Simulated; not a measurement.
# Cd47S49 at 3 levels of theory: results, times and hardware

The system is a supercell of composition Cd47S49 with a charge of +2 per cell. A run at the HSE06 level (96 atoms, 1×1×1 shifted k mesh) finished in 91 s, on one NVIDIA H100 GPU and 4 threads of an AMD EPYC 7R13 (Zen 3), building on an earlier run. Every run below took under five minutes.

Cell: 96 atoms, edges of 14.424, 14.424 and 13.535 Å, angles of 90°, 90° and 120°, 25.40 Å³ per atom. Single points with forces, run with an electronic-structure code. Settings: a 1×1×1 shifted k mesh; no spin polarisation. Hardware for each run: one NVIDIA H100 GPU and 4 threads of an AMD EPYC 7R13 (Zen 3).

| Method | Basis | Gap (eV) | Largest force (eV/Å) | Wall time | Notes |
| --- | --- | --- | --- | --- | --- |
| PBE | PAW (an earlier set), 420 eV | 0.59 | 0.013 | 11 s | started from an earlier run |
| r²SCAN | PAW (an earlier set), 500 eV | 0.67 | 0.220 | 11 s |  |
| HSE06 | PAW (an earlier set), 420 eV | 1.09 | 0.542 | 91 s | started from an earlier run; also populations and analysis of states |

No ratio to PBE is drawn for r²SCAN or HSE06, since the runs differ in settings. The gap is 0.50 eV wider with HSE06 than with PBE.

Each time is the wall time of a single run on a shared host, where other jobs can slow it. Other jobs may have used the GPU too. The times of the program are those of a development build of December 2026. Gaps lie between the cell's highest filled and lowest empty level on the k mesh. Results belong to these settings; their convergence is not shown here.
